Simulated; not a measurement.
# Timings for ReS2: PBE, CCSD(T) and more

ReS2 has 3 atoms, and is taken here as neutral and with spin multiplicity 4, which need not be its ground state. A run at the CCSD(T)/def2-TZVPP level (140 basis functions) took 30 s, on 2 threads of an AMD EPYC 9R14 (Zen 4), building on an earlier run. Every run below took under a minute.

Neighbour distances: Re–S 2.10 Å. Single points, run with an electronic-structure code. Settings: unrestricted; no search from other starts; core potential; started from an earlier run. Each one ran with 2 threads of an AMD EPYC 9R14 (Zen 4).

| Method | Basis | Energy (hartree) | Correlation energy (hartree) | Wall time | Notes |
| --- | --- | --- | --- | --- | --- |
| BLYP-D4 | def2-TZVP (114 functions) | −874.73325 | – | 1.8 s |  |
| PBE-D4 | def2-TZVP (114 functions) | −874.44670 | – | 1.6 s |  |
| r²SCAN-D4 | def2-TZVP (114 functions) | −874.72535 | – | 4.0 s |  |
| B3LYP-D4 | def2-TZVP (114 functions) | −874.78721 | – | 2.6 s |  |
| BHLYP-D4 | def2-TZVP (114 functions) | −874.57103 | – | 3.2 s |  |
| HSE06-D4 | def2-TZVP (114 functions) | −874.42631 | – | 2.5 s |  |
| MP2 | def2-TZVP (114 functions) | −873.32870 | −0.67185 | 3.8 s | 10 frozen orbitals |
| RPA@PBE | def2-TZVP (114 functions) | −873.65233 | −1.06601 | 2.5 s | 10 frozen orbitals |
| CCSD(T) | def2-TZVPP (140 functions) | −873.49921 | −0.83998 | 30 s | 10 frozen orbitals |

No ratio to PBE-D4/def2-TZVP is drawn for the higher levels, because of different settings or a start from an earlier run. ⟨S²⟩ of the unrestricted determinant reaches 4.47, against 3.75 for a pure spin state. The T1 diagnostic reaches 0.066, so coupled cluster is less dependable here than usual.

The CCSD(T)/def2-TZVPP run was launched with `dft run in.yaml --threads 2 --pin off --events-out ev --progress --plain --max-ram 4352MiB`.

Times are wall-clock times, each measured once on a host shared with other jobs, which makes it rough. The program was a development build of December 2026, and later builds may differ in speed. The results hold for the settings shown, and need not be converged.
